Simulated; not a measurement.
# GaSiH4OCl3: results and run times by method

GaSiH4OCl3 (SMILES [SiH3][OH+][Ga-]([Cl])([Cl])[Cl]) has 10 atoms, and is taken here as neutral and with spin multiplicity 3, which need not be its ground state. A run at the PBE0/def2-SVPD level (198 basis functions) finished in 66 s, on 2 threads of an AMD EPYC 7R43 (Zen 3). Every run below took under five minutes.

Neighbour distances include: Ga–Cl 2.14 to 2.16 Å, Ga–O 2.03 Å, Si–O 1.73 Å, Si–H 1.48 to 1.49 Å. Single point, computed with an electronic-structure code. Settings: def2-SVPD (198 functions); unrestricted. PBE0 took 66 s on 2 threads of an AMD EPYC 7R43 (Zen 3). Result: energy −3670.86263 hartree.

Another geometry was used too. Neighbour distances include: Ga–Cl 2.09 to 2.11 Å, Ga–O 2.26 Å, Si–O 1.67 Å, Si–H 1.46 Å. Single point, run with an electronic-structure code. Settings: def2-SVP (138 functions); unrestricted; no search from other starts. r²SCAN-D4 took 15 s on 2 threads of an AMD EPYC 7R43 (Zen 3). Result: energy −3671.58107 hartree.

The PBE0/def2-SVPD run was launched with `dft run input.yaml --threads 2 --pin off --max-ram 6090MiB --events-out events.jsonl --progress --plain --runs-dir runs`.

Each time is the wall time of a single run on a shared host, where other jobs can slow it. The times of the program are those of a development build of December 2026. Unless noted, its times include a search for a lower state from other starts. The results hold for the settings shown, and need not be converged.
